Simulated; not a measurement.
# The cost of calculations on CH6AlSi2

CH6AlSi2 (SMILES [AlH2][C](=[SiH2])[SiH2+]) has 10 atoms, and is taken here with a charge of +1 and with spin multiplicity 1. A run at the r²SCAN-D4/def2-SVP level (98 basis functions) finished in 2.7 s, on 1 thread of an Intel Xeon at 2.7 GHz. Every run below took under ten seconds.

Neighbour distances: Si–C 1.82 Å, Al–C 2.04 Å, Si–H 1.46 Å, Al–H 1.54 Å. Single points, computed with an electronic-structure code. Each one ran with 1 thread of an Intel Xeon at 2.7 GHz.

| Method | Basis | Energy (hartree) | HOMO–LUMO gap (eV) | Wall time | Notes |
| --- | --- | --- | --- | --- | --- |
| r²SCAN-D4 | def2-SVP (98 functions) | −862.39184 | 2.67 | 2.7 s | no search from other starts |
| HF | STO-3G (38 functions) | −850.86485 | – | 0.37 s |  |

No cost ratio is given, since the runs differ in settings.

The r²SCAN-D4/def2-SVP run was launched with `dft run input.yaml --threads 1 --pin off --max-ram 2610MiB --events-out events.jsonl --progress --plain --runs-dir runs`.

Times are wall-clock times, each measured once on a host shared with other jobs, which makes it rough. The program was a development build of December 2026, and later builds may differ in speed. Unless noted, its times include a search for a lower state from other starts. Results belong to these settings; their convergence is not shown here.
